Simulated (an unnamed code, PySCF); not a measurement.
# How long does PBE0 take for C5H4ClN?

C5H4ClN (SMILES C#CC(=CCl)N=C) has 11 atoms, and is taken here as neutral and with spin multiplicity 1. An NMR calculation at the PBE0/pcSseg-1 level (146 basis functions) took 28 s in PySCF, on 1 thread of an Arm Neoverse N1.

Neighbour distances: C–Cl 1.70 Å, C–N 1.26 to 1.39 Å, C–C 1.20 to 1.42 Å, C–H 1.05 to 1.09 Å. NMR calculations, computed with PySCF 2.14.0 (with in-house routines). Settings: density fitting.

| Method | Basis | Mean C shielding (ppm) | Mean H shielding (ppm) | HOMO–LUMO gap (eV) | Wall time | Hardware | Notes |
| --- | --- | --- | --- | --- | --- | --- | --- |
| OLYP | aug-pcSseg-1 (225 functions) | 63.5 | 25.10 | 3.38 | 76 s | 1 thread, Intel Xeon at 2.7 GHz |  |
| PBE0 | pcSseg-1 (146 functions) | 61.8 | 25.20 | 5.28 | 28 s | 1 thread, Arm Neoverse N1 | also field gradients and fields on a grid |

No cost ratio is given, since the runs differ in hardware and settings.

Neighbour distances: C–Cl 1.70 Å, C–N 1.26 to 1.39 Å, C–C 1.20 to 1.42 Å, C–H 1.05 to 1.09 Å. Single point, computed with the unnamed code. Settings: def2-SVP (122 functions); no search from other starts. r²SCAN-D4 result: energy −707.26420 hartree.

The r²SCAN-D4/def2-SVP run was launched with `dft run input.yaml --threads 2 --pin off --max-ram 4350MiB --events-out events.jsonl --progress --plain --runs-dir runs`.

Times are wall-clock times, each measured once on a host shared with other jobs, which makes it rough. The unnamed code was a development build of December 2026. Results belong to these settings; their convergence is not shown here.
